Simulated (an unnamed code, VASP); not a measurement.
Zn16HSe16: results and run times by method

The system is a supercell of composition Zn16HSe16 with a charge of +1 per cell.

Cell: 33 atoms, edges of 9.812 Å, angles of 109.5°, 22.04 Å³ per atom. Single points with forces, computed with the unnamed code. Settings: no spin polarisation. Each run used one NVIDIA H100 GPU and 2 threads of an AMD EPYC 7R13 (Zen 3).

Method  Basis                         k mesh         Gap (eV)  Largest force (eV/Å)  Wall time
LDA     PAW (an earlier set), 420 eV  1×1×1 shifted  2.39      0.093                 6.6 s
PBE     PAW (an earlier set), 420 eV  2×2×2 shifted  2.48      0.103                 7.0 s
r²SCAN  PAW (an earlier set), 500 eV  1×1×1 shifted  2.89      0.085                 3.9 s

No ratio to PBE is drawn for r²SCAN, since the runs differ in settings.

Cell: 33 atoms, edges of 9.812 Å, angles of 109.5°, 22.04 Å³ per atom. Its atoms' positions may differ from those above. Single points with forces and stress, computed with VASP 6.6.1. Settings: plane waves to 400 eV with PAW (H, Se, Zn); a 1×1×1 k mesh; no spin polarisation.

Method  Largest force (eV/Å)  Hardware                                                 Notes
PBE     0.019                 1 MPI rank, Intel Xeon Platinum 8481C (Sapphire Rapids)
PBE0    0.118                 1 MPI rank, AMD EPYC 7R13 (Zen 3)                        PRECFOCK = Fast; also fields on a grid

Each step of the PBE0 run was launched with:
    mpirun -np 1 vasp_gam > vasp.out

Times are wall-clock times, each measured once on a shared host, where other jobs can slow it. Other jobs may have used the GPU too. The times of the unnamed code are those of a development build of December 2026. Gaps lie between the cell's highest filled and lowest empty level on the k mesh. The 1×1×1 mesh is coarse, and a denser one would cost more. Results belong to these settings; their convergence is not shown here.
